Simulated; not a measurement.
# What r²SCAN and CCSD(T) cost for C3H2FNSe

C3H2FNSe (SMILES Fc1cnc[se]1) has 8 atoms, and is taken here as neutral and with spin multiplicity 1. A run at the CCSD(T)/def2-SVP level (112 basis functions) took 26 s, on 2 threads of an Intel Xeon at 2.7 GHz. Every run below took under a minute.

Neighbour distances include: C–Se 1.87 to 1.88 Å, C–F 1.32 Å, C–N 1.29 to 1.37 Å, C–C 1.36 Å. Single points, computed with an electronic-structure code. Each run used 2 threads of an Intel Xeon at 2.7 GHz.

| Method | Basis | Energy (hartree) | Correlation energy (hartree) | Wall time | Notes |
| --- | --- | --- | --- | --- | --- |
| MP2 | def2-TZVPP (231 functions) | −2669.73966 | −1.18602 | 14 s | 14 frozen orbitals |
| CCSD(T) | def2-SVP (112 functions) | −2668.95260 | −1.01840 | 26 s | 14 frozen orbitals |

No ratio is drawn from the two times, since the runs differ in settings.

Another geometry was used too. Neighbour distances include: C–Se 1.87 to 1.89 Å, C–F 1.33 Å, C–N 1.27 to 1.35 Å, C–C 1.36 Å. Single point, computed with an electronic-structure code. Settings: def2-SVP (112 functions); no search from other starts. r²SCAN-D4 took 2.7 s on 2 threads of an Intel Xeon at 2.7 GHz. Result: energy −2670.99440 hartree.

The CCSD(T)/def2-SVP run was launched with `dft run input.yaml --threads 2 --pin off --max-ram 4350MiB --events-out events.jsonl --progress --plain --runs-dir runs`.

Times are wall-clock times, each measured once on a shared host, where other jobs can slow it. The times of the program are those of a development build of December 2026. Unless noted, its times include a search for a lower state from other starts. The results hold for the settings shown, and need not be converged.
